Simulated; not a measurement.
# How long does r²SCAN take for CH4ClSiSn?

CH4ClSiSn has 8 atoms, and is taken here with a charge of +1 and with spin multiplicity 1. A run at the r²SCAN-D4/def2-SVP level (96 basis functions) needed 6.6 s, on 1 thread of an AMD EPYC (Zen 3). Every run below took under ten seconds.

Neighbour distances include: Sn–Cl 2.44 Å, Si–Cl 2.29 Å, Si–C 1.74 Å, Sn–H 1.88 Å. Single points, run with an electronic-structure code. Each run used 1 thread of an AMD EPYC (Zen 3).
- r²SCAN-D4 (def2-SVP, 96 functions; no search from other starts; core potential): 6.6 s; energy −1003.91744 hartree, HOMO–LUMO gap 2.02 eV
- HF (STO-3G, 54 functions): 1.9 s; energy −6742.96371 hartree

No cost ratio is given, since the runs differ in settings.

The r²SCAN-D4/def2-SVP run was launched with `dft run input.yaml --threads 1 --pin off --max-ram 2610MiB --events-out events.jsonl --progress --plain --runs-dir runs`.

Times are wall-clock times, each measured once on a shared host, where other jobs can slow it. The program was a development build of December 2026, and later builds may differ in speed. Unless noted, its times include a search for a lower state from other starts. Results belong to these settings; their convergence is not shown here.
